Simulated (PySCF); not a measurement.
# C11H12F2 at 2 levels of theory: results, times and hardware

C11H12F2 (SMILES C#CC(=CC(=C)F)C=C(F)C(C)C) has 25 atoms, and is taken here as neutral and with spin multiplicity 1. An NMR calculation at the PBE0/pcSseg-1 level (281 basis functions) needed 2.1 min in PySCF, on 2 threads of an AMD EPYC 7R13 (Zen 3). Every run below took under five minutes.

Neighbour distances: C–F 1.33 to 1.34 Å, C–C 1.21 to 1.53 Å, C–H 1.07 to 1.10 Å. NMR calculations, computed with PySCF 2.14.0 (with in-house routines). Settings: pcSseg-1 (281 functions); density fitting. Hardware for each run: 2 threads of an AMD EPYC 7R13 (Zen 3).

| Method | Mean C shielding (ppm) | Mean H shielding (ppm) | HOMO–LUMO gap (eV) | Wall time | Notes |
| --- | --- | --- | --- | --- | --- |
| KT3 | 92.1 | 28.57 | 2.63 | 87 s |  |
| PBE0 | 86.9 | 28.43 | 4.23 | 2.1 min | also field gradients and a triplet excitation |

No cost ratio is given, since the runs differ in settings.

Times are wall-clock times, each measured once on a host shared with other jobs, which makes it rough. Results belong to these settings; their convergence is not shown here.
